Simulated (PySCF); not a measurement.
Timings for C4H14Si2: CAM-B3LYP and PBE0

C4H14Si2 (SMILES C[SiH2][SiH2]C(C)C) has 20 atoms, and is taken here as neutral and with spin multiplicity 1. An NMR calculation at the PBE0/pcSseg-1 level (186 basis functions) needed 38 s in PySCF, on 1 thread of an Arm Neoverse V1. Every run below took under a minute.

Neighbour distances include: Si–Si 2.32 Å, Si–C 1.90 to 1.92 Å, C–C 1.53 Å, Si–H 1.47 Å. NMR calculations, run with PySCF 2.14.0 (with in-house routines). Settings: density fitting.

Method     Basis                     Mean C shielding (ppm)  Mean H shielding (ppm)  HOMO–LUMO gap (eV)  Wall time  Hardware                   Notes
CAM-B3LYP  3-21G (90 functions)      196.9                   31.56                   10.97               9.3 s      1 thread, Arm Neoverse V2  continuum solvent, acetone
PBE0       pcSseg-1 (186 functions)  173.9                   30.00                   8.05                38 s       1 thread, Arm Neoverse V1  also field gradients and fields on a grid

No cost ratio is given, since the runs differ in hardware and settings.

Times are wall-clock times, each measured once on a shared host, where other jobs can slow it. Results belong to these settings; their convergence is not shown here.
